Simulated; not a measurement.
# What HF and r²SCAN cost for CFO2

CFO2 (SMILES [C-]#[O+].[O-]F) has 4 atoms, and is taken here with a charge of −1 and with spin multiplicity 1. A run at the r²SCAN-D4/def2-SVPD level (89 basis functions) took 1.8 s, on 2 threads of an AMD EPYC (Zen 3). Every run below took under ten seconds.

Neighbour distances: O–F 1.43 Å, C–O 1.15 Å. No bond of normal length joins CO and OF, which come within 2.08 Å. Single points, computed with an electronic-structure code. Each run used 2 threads of an AMD EPYC (Zen 3).

| Method | Basis | Energy (hartree) | Wall time | Notes |
| --- | --- | --- | --- | --- |
| r²SCAN-D4 | def2-SVPD (89 functions) | −287.92186 | 1.8 s | no search from other starts |
| HF | STO-3G (20 functions) | −282.80393 | 0.23 s |  |

No cost ratio is given, since the runs differ in settings.

The r²SCAN-D4/def2-SVPD run was launched with `dft run input.yaml --threads 2 --pin off --max-ram 4350MiB --events-out events.jsonl --progress --plain --runs-dir runs`.

Times are wall-clock times, each measured once on a shared host, where other jobs can slow it. The times of the program are those of a development build of December 2026. Unless noted, its times include a search for a lower state from other starts. Results belong to these settings; their convergence is not shown here.
